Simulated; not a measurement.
# What HF and r²SCAN cost for C4H9BO2S

C4H9BO2S (SMILES COB(O)SC1CC1) has 17 atoms, and is taken here as neutral and with spin multiplicity 1. A run at the r²SCAN-D4/def2-SVP level (161 basis functions) finished in 2.5 s, on 4 threads of an Arm Neoverse V1. Every run below took under ten seconds.

Neighbour distances include: C–S 1.81 Å, B–S 1.81 Å, C–O 1.41 Å, B–O 1.35 to 1.36 Å. Single points, run with an electronic-structure code. Hardware for each run: 4 threads of an Arm Neoverse V1.
- r²SCAN-D4 (def2-SVP, 161 functions; no search from other starts): 2.5 s; energy −730.83437 hartree
- HF (STO-3G, 53 functions): 0.24 s; energy −720.20106 hartree

No cost ratio is given, since the runs differ in settings.

The r²SCAN-D4/def2-SVP run was launched with `dft run input.yaml --threads 4 --pin off --max-ram 7830MiB --events-out events.jsonl --progress --plain --runs-dir runs`.

Each time is the wall time of a single run on a shared host, where other jobs can slow it. The times of the program are those of a development build of December 2026. Unless noted, its times include a search for a lower state from other starts. The results hold for the settings shown, and need not be converged.
